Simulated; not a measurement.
# AlSiH4SF: results and run times by method

AlSiH4SF (SMILES [F][AlH-]1[SiH2][SH+]1) has 8 atoms, and is taken here as neutral and with spin multiplicity 1. A run at the r²SCAN-D4/def2-SVP level (88 basis functions) finished in 5.7 s, on 1 thread of an AMD EPYC (Zen 3). Every run below took under ten seconds.

Neighbour distances include: Si–S 2.44 Å, Al–S 2.39 Å, Al–Si 2.43 Å, Al–F 1.65 Å. Single points, computed with an electronic-structure code. Each one ran with 1 thread of an AMD EPYC (Zen 3).
- r²SCAN-D4 (def2-SVP, 88 functions; no search from other starts): 5.7 s; energy −1031.95310 hartree
- HF (STO-3G, 36 functions): 0.73 s; energy −1018.19489 hartree

No cost ratio is given, since the runs differ in settings.

The r²SCAN-D4/def2-SVP run was launched with `dft run input.yaml --threads 1 --pin off --max-ram 2610MiB --events-out events.jsonl --progress --plain --runs-dir runs`.

Each time is the wall time of a single run on a shared host, where other jobs can slow it. The times of the program are those of a development build of December 2026. Unless noted, its times include a search for a lower state from other starts. The results hold for the settings shown, and need not be converged.
